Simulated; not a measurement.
# MgBH3O at 6 levels of theory: results, times and hardware

MgBH3O has 6 atoms, and is taken here as neutral and with spin multiplicity 1. A run at the CCSD(T)/def2-TZVPP level (136 basis functions) took 14 s, on 2 threads of an Arm Neoverse V2. Every run below took under a minute.

Neighbour distances: Mg–B 2.23 Å, B–O 1.21 Å, Mg–H 1.69 Å, H–H 0.75 Å. No bond of normal length joins MgBHO and H2, which come within 2.58 Å. Single points, computed with an electronic-structure code. Settings: def2-TZVPP (136 functions). Each one ran with 2 threads of an Arm Neoverse V2.
- PBE-D4: 0.95 s; energy −301.74364 hartree
- r²SCAN-D4: 2.0 s; energy −301.90810 hartree
- B3LYP-D4: 1.2 s; energy −302.03324 hartree
- PBE0-D4: 1.1 s; energy −301.76402 hartree, HOMO–LUMO gap 6.57 eV
- ωB97M-V: 4.2 s; energy −301.94133 hartree
- CCSD(T) (3 frozen orbitals): 14 s; energy −301.53992 hartree, correlation energy −0.59656 hartree

On like hardware and at like settings, ωB97M-V took about 2.0 times as long as r²SCAN-D4, and CCSD(T) about 6.8 times.

The CCSD(T) run was launched with `dft run in.yaml --threads 2 --pin off --events-out ev --progress --plain --max-ram 4352MiB`.

Each time is the wall time of a single run on a host shared with other jobs, which makes it rough. The program was a development build of December 2026, and later builds may differ in speed. Unless noted, its times include a search for a lower state from other starts. The results hold for the settings shown, and need not be converged.
